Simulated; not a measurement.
# C8H19AlO2: results and run times by method

C8H19AlO2 has 30 atoms, and is taken here as neutral and with spin multiplicity 1. A run at the MP2/def2-SVP level (253 basis functions) finished in 5.5 s, on 4 threads of an Intel Xeon Platinum 8488C (Sapphire Rapids), building on an earlier run.

Neighbour distances include: Al–O 2.12 to 2.15 Å, C–O 1.44 to 1.45 Å, C–C 1.53 to 1.55 Å, Al–H 1.62 to 1.63 Å. Single points, computed with an electronic-structure code. Settings: no search from other starts. Each one ran with 4 threads of an Intel Xeon Platinum 8488C (Sapphire Rapids).

| Method | Basis | Energy (hartree) | Correlation energy (hartree) | HOMO–LUMO gap (eV) | Dipole (D) | Wall time | Notes |
| --- | --- | --- | --- | --- | --- | --- | --- |
| LDA | def2-TZVP (461 functions) | −704.21494 | – | 5.51 | – | 3.9 s | started from an earlier run |
| PBE-D4 | def2-TZVP (461 functions) | −708.60579 | – | 5.66 | 1.24 | 7.5 s | started from an earlier run; also forces |
| r²SCAN-D4 | def2-TZVP (461 functions) | −709.03457 | – | 6.52 | – | 9.0 s | started from an earlier run |
| HF | 6-31G (141 functions) | −705.38690 | – | 14.91 | – | 1.4 s |  |
| B3LYP-D4 | 6-31G (141 functions) | −709.04909 | – | 7.99 | – | 2.8 s |  |
| PBE0-D4 | def2-TZVP (461 functions) | −708.68419 | – | 7.75 | – | 13 s | started from an earlier run |
| r²SCAN0-D4 | def2-TZVP (461 functions) | −708.98408 | – | 8.35 | – | 16 s | started from an earlier run |
| MP2 | def2-SVP (253 functions) | −706.79286 | −1.58394 | – | – | 5.5 s | 15 frozen orbitals; started from an earlier run |

On like hardware and at like settings, B3LYP-D4/6-31G took about 2.0 times as long as HF/6-31G. No ratio to HF/6-31G is drawn for PBE0-D4/def2-TZVP, r²SCAN0-D4/def2-TZVP or MP2/def2-SVP, since the runs differ in settings.

The MP2/def2-SVP run was launched with `dft run in.yaml --threads 4 --pin off --events-out ev --progress --plain --max-ram 6963MiB`.

Each time is the wall time of a single run on a host shared with other jobs, which makes it rough. The times of the program are those of a development build of December 2026. Results belong to these settings; their convergence is not shown here.
